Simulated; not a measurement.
TaSi2 at 3 levels of theory: results, times and hardware

TaSi2 has 3 atoms, and is taken here as neutral and with spin multiplicity 2. A run at the PBE0-D4/def2-TZVP level (114 basis functions) needed 19 s, on 4 threads of an Arm Neoverse V1.

Neighbour distances: Ta–Si 2.38 to 2.40 Å, Si–Si 2.41 Å. Single points, computed with an electronic-structure code. Settings: def2-TZVP (114 functions); unrestricted; core potential. Hardware for each run: 4 threads of an Arm Neoverse V1.

Method     Energy (hartree)  Wall time  Notes
PBE-D4     −635.62449        4.5 s      no search from other starts; started from an earlier run
r²SCAN-D4  −635.84229        17 s       no search from other starts; started from an earlier run
PBE0-D4    −635.61367        19 s

No ratio to PBE-D4 is drawn for r²SCAN-D4 or PBE0-D4, because of different settings or a start from an earlier run. ⟨S²⟩ of the unrestricted determinant reaches 1.48, against 0.75 for a pure spin state.

The PBE0-D4 run was launched with:
    dft run in.yaml --threads 4 --pin off --events-out ev --progress --plain --max-ram 3916MiB

Each time is the wall time of a single run on a shared host, where other jobs can slow it. The times of the program are those of a development build of December 2026. Unless noted, its times include a search for a lower state from other starts. The results hold for the settings shown, and need not be converged.
